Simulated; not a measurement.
# How long does r²SCAN take for LiMg2Ag?

The system is a crystal of composition LiMg2Ag. A relaxation of cell and atoms at the r²SCAN level (4 atoms, 12×12×12 k mesh) took 56 s, on 1 thread of an Arm Neoverse V2.

Starting cell: 4 atoms, space group Fm-3m, edges of 4.681 Å, angles of 60°, 18.13 Å³ per atom. Relaxations of cell and atoms, run with an electronic-structure code. Settings: a 12×12×12 k mesh; no spin polarisation.
- PBE (plane waves to 420 eV with PAW): 19 s on 1 thread of an Intel Xeon Platinum 8488C (Sapphire Rapids); relaxed volume 18.67 Å³/atom, no gap
- r²SCAN (plane waves to 500 eV with PAW): 56 s on 1 thread of an Arm Neoverse V2; relaxed volume 18.30 Å³/atom, no gap

No ratio is drawn from the two times, since the runs differ in hardware and settings.

The r²SCAN run was launched with `dft run input.yaml --threads 1 --pin off --max-ram 2560MiB --backend cpu --events-out ev --progress --plain --runs-dir out`.

Each time is the wall time of a single run on a shared host, where other jobs can slow it. The program was a development build of December 2026, and later builds may differ in speed. Results belong to these settings; their convergence is not shown here.
